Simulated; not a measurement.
# Timings for C4H10O2Sn: PBE, PBE0 and more

C4H10O2Sn has 17 atoms, and is taken here as neutral and with spin multiplicity 3, which need not be its ground state. A run at the PBE0-D4/def2-TZVP level (296 basis functions) took 18 s, on one NVIDIA H100 GPU and 2 threads of an AMD EPYC 7R13 (Zen 3).

Neighbour distances include: Sn–O 2.13 Å, Sn–C 2.16 to 2.17 Å, C–O 1.24 to 1.32 Å, C–C 1.51 Å. Single points, run with an electronic-structure code. Settings: def2-TZVP (296 functions); unrestricted; no search from other starts; core potential. Each run used one NVIDIA H100 GPU and 2 threads of an AMD EPYC 7R13 (Zen 3).
- PBE-D4 (started from an earlier run): 14 s; energy −522.80001 hartree
- r²SCAN-D4 (started from an earlier run): 11 s; energy −523.08173 hartree
- PBE0-D4: 18 s; energy −522.82232 hartree

No ratio to PBE-D4 is drawn for r²SCAN-D4 or PBE0-D4, because of different settings or a start from an earlier run.

The PBE0-D4 run was launched with `dft run in.yaml --threads 2 --pin off --events-out ev --progress --plain --max-ram 32768MiB --backend cuda --devices 0, --max-vram 18GiB`.

Times are wall-clock times, each measured once on a shared host, where other jobs can slow it. Other jobs may have used the GPU too. The program was a development build of December 2026, and later builds may differ in speed. The results hold for the settings shown, and need not be converged.
